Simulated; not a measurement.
# NaAl2O3: results and run times by method

The system is a periodic cell of composition NaAl2O3. A run at the r²SCAN level (6 atoms, 8×8×8 k mesh) finished in 2.2 min, on 1 thread of an Arm Neoverse N1. Every run below took under ten minutes.

Cell: 6 atoms, edges of 5.400, 5.400 and 3.632 Å, angles of 90.3°, 90.3° and 120°, 15.28 Å³ per atom. Single points with forces and stress, computed with an electronic-structure code. Settings: an 8×8×8 k mesh; no spin polarisation. Each one ran with 1 thread of an Arm Neoverse N1.
- PBE (plane waves to 420 eV with PAW; also bands on a path, DOS, Bader charges, populations and fields on a grid): 5.6 min; no gap, pressure 0.0 GPa, largest force 0.001 eV/Å
- r²SCAN (plane waves to 500 eV with PAW): 2.2 min; no gap, pressure −3.1 GPa, largest force 0.240 eV/Å

No ratio is drawn from the two times, since the runs differ in settings.

The r²SCAN run was launched with `dft run input.yaml --threads 1 --pin off --max-ram 2560MiB --backend cpu --events-out ev --progress --plain --runs-dir out`.

Each time is the wall time of a single run on a shared host, where other jobs can slow it. The program was a development build of December 2026, and later builds may differ in speed. Results belong to these settings; their convergence is not shown here.
